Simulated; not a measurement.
# Timings for SnBr3: PBE, CCSD(T) and more

SnBr3 has 4 atoms, and is taken here with a charge of −1 and with spin multiplicity 1. A run at the CCSD(T)/def2-SVPD level (155 basis functions) needed 59 s, on 4 threads of an Arm Neoverse V1, building on an earlier run. Every run below took under a minute.

Neighbour distances: Sn–Br 2.70 Å. Single points, computed with an electronic-structure code. Settings: no search from other starts; core potential; started from an earlier run. Each run used 4 threads of an Arm Neoverse V1.
- PBE-D4 (def2-SVPD, 155 functions): 1.8 s; energy −7934.96882 hartree, HOMO–LUMO gap 3.75 eV
- r²SCAN-D4 (def2-TZVPD, 227 functions): 7.0 s; energy −7937.09236 hartree, HOMO–LUMO gap 4.25 eV
- HF (def2-TZVPD, 227 functions): 8.0 s; energy −7930.86954 hartree, HOMO–LUMO gap 8.94 eV
- PBE0-D4 (def2-SVPD, 155 functions): 3.8 s; energy −7935.23965 hartree, HOMO–LUMO gap 5.32 eV
- RPA@PBE (def2-SVPD, 155 functions; 31 frozen orbitals): 4.6 s; energy −7931.05724 hartree, correlation energy −1.18301 hartree
- CCSD(T) (def2-SVPD, 155 functions; 31 frozen orbitals): 59 s; energy −7930.77594 hartree, correlation energy −0.84868 hartree

No ratio to PBE-D4/def2-SVPD is drawn for the higher levels, because of different settings or a start from an earlier run.

The CCSD(T)/def2-SVPD run was launched with `dft run in.yaml --threads 4 --pin off --events-out ev --progress --plain --max-ram 3916MiB`.

Times are wall-clock times, each measured once on a host shared with other jobs, which makes it rough. The program was a development build of December 2026, and later builds may differ in speed. The results hold for the settings shown, and need not be converged.
